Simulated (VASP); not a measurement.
# LaSe2: results and run times by method

The system is a crystal of composition LaSe2. A run at the r²SCAN level (6 atoms, 5×5×3 k mesh) took 4.8 min in VASP, with 1 MPI rank on an Intel Xeon. Every run below took under five minutes.

Cell: 6 atoms, space group P4/nmm, edges of 4.225, 4.225 and 8.695 Å, angles of 90°, 25.87 Å³ per atom. Single points with forces and stress, run with VASP 6.6.1. Settings: no spin polarisation.

| Method | Basis | k mesh | Gap (eV) | Pressure (GPa) | Largest force (eV/Å) | Wall time | Hardware | Notes |
| --- | --- | --- | --- | --- | --- | --- | --- | --- |
| LDA+U | PAW (La, Se), 500 eV | 5×5×3 | none | −3.7 | 0.034 | 39 s | 1 MPI rank, Intel Xeon Platinum 8488C (Sapphire Rapids) | U = 5 eV on La; also fields on a grid |
| PBEsol | PAW (La, Se), 520 eV | 6×6×4 | none | −3.0 | 0.042 | 1.9 min | 1 MPI rank, Intel Xeon 6975P-C (Granite Rapids) |  |
| r²SCAN | PAW (La, Se), 550 eV | 5×5×3 | none | 0.0 | 0.032 | 4.8 min | 1 MPI rank, Intel Xeon |  |

No ratio to LDA+U is drawn for r²SCAN, since the runs differ in hardware and settings. The time of r²SCAN includes a first step with PBE, which took 53 s. A busy host probably lengthened the run of PBEsol.

Each step of the r²SCAN run was launched with `mpirun -np 1 vasp_std > vasp.out`.

Each time is the wall time of a single run on a shared host, where other jobs can slow it. Results belong to these settings; their convergence is not shown here.
